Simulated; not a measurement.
# C2H4BF3O: results and run times by method

C2H4BF3O (SMILES OC(F)CB(F)F) has 11 atoms, and is taken here as neutral and with spin multiplicity 1. A run at the CCSD(T)/def2-SVP level (118 basis functions) finished in 28 s, on 2 threads of an Arm Neoverse V2.

Neighbour distances include: C–F 1.38 Å, C–O 1.37 Å, B–F 1.32 Å, C–C 1.51 Å. Single points, computed with an electronic-structure code. Each run used 2 threads of an Arm Neoverse V2.

| Method | Basis | Energy (hartree) | Correlation energy (hartree) | HOMO–LUMO gap (eV) | Dipole (D) | Wall time | Notes |
| --- | --- | --- | --- | --- | --- | --- | --- |
| PBE0 | def2-SVPD (184 functions) | −477.54113 | – | 9.30 | 1.33 | 6.3 s | also forces |
| MP2 | def2-TZVPP (273 functions) | −477.69158 | −1.40927 | – | – | 7.8 s | 7 frozen orbitals |
| CCSD(T) | def2-SVP (118 functions) | −476.84677 | −1.14771 | – | – | 28 s | 7 frozen orbitals |

No ratio to PBE0/def2-SVPD is drawn for MP2/def2-TZVPP or CCSD(T)/def2-SVP, since the runs differ in settings.

Another geometry was used too. Neighbour distances include: C–F 1.39 Å, C–O 1.37 Å, B–F 1.31 Å, C–C 1.52 Å. Single point, computed with an electronic-structure code. Settings: def2-SVP (118 functions); no search from other starts. r²SCAN-D4 took 2.0 s on 2 threads of an Arm Neoverse V2. Result: energy −477.76742 hartree, HOMO–LUMO gap 7.18 eV.

The CCSD(T)/def2-SVP run was launched with `dft run input.yaml --threads 2 --pin off --max-ram 5220MiB --events-out events.jsonl --progress --plain --runs-dir runs`.

Times are wall-clock times, each measured once on a host shared with other jobs, which makes it rough. The program was a development build of December 2026, and later builds may differ in speed. Unless noted, its times include a search for a lower state from other starts. Results belong to these settings; their convergence is not shown here.
